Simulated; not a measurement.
# Timings for Ga4As3P: PBE, HSE06 and more

The system is a crystal of composition Ga4As3P. A run at the HSE06 level (8 atoms, 4×4×4 k mesh) needed 99 s, on one NVIDIA H100 GPU and 2 threads of an AMD EPYC 7R13 (Zen 3). Every run below took under five minutes.

Cell: 8 atoms, space group I-42m, edges of 6.872 Å, angles of 131.8°, 131.8° and 70.5°, 22.09 Å³ per atom. Single points with forces, stress and bands on a path, computed with an electronic-structure code. Settings: no spin polarisation.
- PBE (plane waves to 420 eV with PAW; 6×6×6 mesh): 29 s on 2 threads of an AMD EPYC 7R13 (Zen 3); gap 0.79 eV, pressure 2.7 GPa, largest force 0.047 eV/Å
- r²SCAN (plane waves to 500 eV with PAW; 6×6×6 mesh): 28 s on 2 threads of an AMD EPYC 7R13 (Zen 3); gap 1.29 eV, pressure 0.0 GPa, largest force 0.001 eV/Å
- HSE06 (plane waves to 420 eV with PAW; 4×4×4 mesh): 99 s on one NVIDIA H100 GPU and 2 threads of an AMD EPYC 7R13 (Zen 3); gap 1.69 eV, pressure 0.6 GPa, largest force 0.004 eV/Å
- PBE0 (plane waves to 420 eV with PAW; 4×4×4 mesh): 87 s on one NVIDIA H100 GPU and 2 threads of an AMD EPYC 7R13 (Zen 3); gap 2.28 eV, pressure 0.4 GPa, largest force 0.004 eV/Å

No ratio to PBE is drawn for r²SCAN, HSE06 or PBE0, since the runs differ in hardware or settings.

Starting cell: 8 atoms, space group I-42m, edges of 6.960 Å, angles of 131.8°, 131.8° and 70.5°, 22.95 Å³ per atom. Relaxation of cell and atoms, computed with an electronic-structure code. Settings: plane waves to 500 eV with PAW; a 6×6×6 k mesh; no spin polarisation. r²SCAN took 1.8 min on 2 threads of an AMD EPYC 7R13 (Zen 3). Result: relaxed volume 22.09 Å³/atom, gap 1.29 eV.

The r²SCAN (relaxation) run was launched with `dft run input.yaml --threads 2 --pin off --max-ram 29491MiB --backend cpu --events-out ev --progress --plain --runs-dir out`.

Times are wall-clock times, each measured once on a shared host, where other jobs can slow it. Other jobs may have used the GPU too. The times of the program are those of a development build of December 2026. Gaps are read on the k mesh, which can miss the band edges. The results hold for the settings shown, and need not be converged.
